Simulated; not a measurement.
# C4H6O at 3 levels of theory: results, times and hardware

C4H6O (SMILES OC1C=CC1) has 11 atoms, and is taken here as neutral and with spin multiplicity 1. A run at the CCSD(T)/def2-SVP level (100 basis functions) needed 3.9 s, on 4 threads of an Arm Neoverse V1. Every run below took under ten seconds.

Neighbour distances: C–O 1.40 Å, C–C 1.35 to 1.58 Å, O–H 0.97 Å, C–H 1.10 to 1.11 Å. Single points, computed with an electronic-structure code. Each one ran with 4 threads of an Arm Neoverse V1.

| Method | Basis | Energy (hartree) | Correlation energy (hartree) | Wall time | Notes |
| --- | --- | --- | --- | --- | --- |
| MP2 | def2-TZVPP (239 functions) | −230.73875 | −0.89159 | 2.6 s | 5 frozen orbitals |
| CCSD(T) | def2-SVP (100 functions) | −230.37470 | −0.79187 | 3.9 s | 5 frozen orbitals |

No ratio is drawn from the two times, since the runs differ in settings.

Another geometry was used too. Neighbour distances: C–O 1.40 Å, C–C 1.33 to 1.56 Å, O–H 0.96 Å, C–H 1.07 to 1.09 Å. Single point, run with an electronic-structure code. Settings: def2-SVP (100 functions); no search from other starts. r²SCAN-D4 took 1.2 s on 4 threads of an Arm Neoverse V1. Result: energy −230.88085 hartree.

The CCSD(T)/def2-SVP run was launched with `dft run input.yaml --threads 4 --pin off --max-ram 8700MiB --events-out events.jsonl --progress --plain --runs-dir runs`.

Each time is the wall time of a single run on a shared host, where other jobs can slow it. The times of the program are those of a development build of December 2026. Unless noted, its times include a search for a lower state from other starts. The results hold for the settings shown, and need not be converged.
